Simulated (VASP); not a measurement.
# HfTiB4 at 3 levels of theory: results, times and hardware

The system is a crystal of composition HfTiB4. A run at the r²SCAN level (6 atoms, 10×10×4 k mesh) needed 3.3 min in VASP, with 1 MPI rank on an AMD EPYC (Zen 5).

Cell: 6 atoms, space group P6/mmm, edges of 3.084, 3.084 and 6.706 Å, angles of 90°, 90° and 120°, 9.20 Å³ per atom. Single points with forces and stress, computed with VASP 6.6.1. Settings: no spin polarisation.
- PBE (plane waves to 520 eV with PAW (B, Hf_pv, Ti_sv); 10×10×4 mesh): 36 s with 1 MPI rank on an Intel Xeon 6975P-C (Granite Rapids); no gap, pressure 1.6 GPa, largest force 0.029 eV/Å
- PBEsol (plane waves to 500 eV with PAW (B, Hf_pv, Ti_sv); 11×11×5 mesh): 38 s with 1 MPI rank on an Intel Xeon Platinum 8488C (Sapphire Rapids); no gap, pressure −3.9 GPa, largest force 0.022 eV/Å
- r²SCAN (plane waves to 550 eV with PAW (B, Hf_pv, Ti_sv); 10×10×4 mesh): 3.3 min with 1 MPI rank on an AMD EPYC (Zen 5); no gap, pressure 0.1 GPa, largest force 0.019 eV/Å

No ratio to PBE is drawn for r²SCAN, since the runs differ in hardware and settings. The time of r²SCAN includes a first step with PBE, which took 45 s.

Each step of the r²SCAN run was launched with `mpirun -np 1 vasp_std > vasp.out`.

Each time is the wall time of a single run on a host shared with other jobs, which makes it rough. Results belong to these settings; their convergence is not shown here.
